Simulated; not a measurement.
# Zn3Te4 at 3 levels of theory: results, times and hardware

Zn3Te4 has 7 atoms, and is taken here with a charge of +1 and with spin multiplicity 2. A run at the B2PLYP/def2-SVP level (197 basis functions) took 94 s, on 4 threads of an Arm Neoverse V1, building on an earlier run. Every run below took under five minutes.

Neighbour distances: Te–Te 2.83 Å, Zn–Te 2.49 to 2.50 Å, Zn–Zn 2.97 Å. Single points, computed with an electronic-structure code. Settings: def2-SVP (197 functions); unrestricted; no search from other starts; core potential. Each run used 4 threads of an Arm Neoverse V1.

| Method | Energy (hartree) | Wall time | Notes |
| --- | --- | --- | --- |
| PBE-D4 | −6408.67387 | 10 s | started from an earlier run |
| PBE0-D4 | −6408.81319 | 29 s |  |
| B2PLYP | −6407.35198 | 94 s | 43 frozen orbitals; started from an earlier run |

No ratio to PBE-D4 is drawn for PBE0-D4 or B2PLYP, because of different settings or a start from an earlier run.

The B2PLYP run was launched with `dft run in.yaml --threads 4 --pin off --events-out ev --progress --plain --max-ram 4787MiB`.

Times are wall-clock times, each measured once on a host shared with other jobs, which makes it rough. The times of the program are those of a development build of December 2026. Results belong to these settings; their convergence is not shown here.
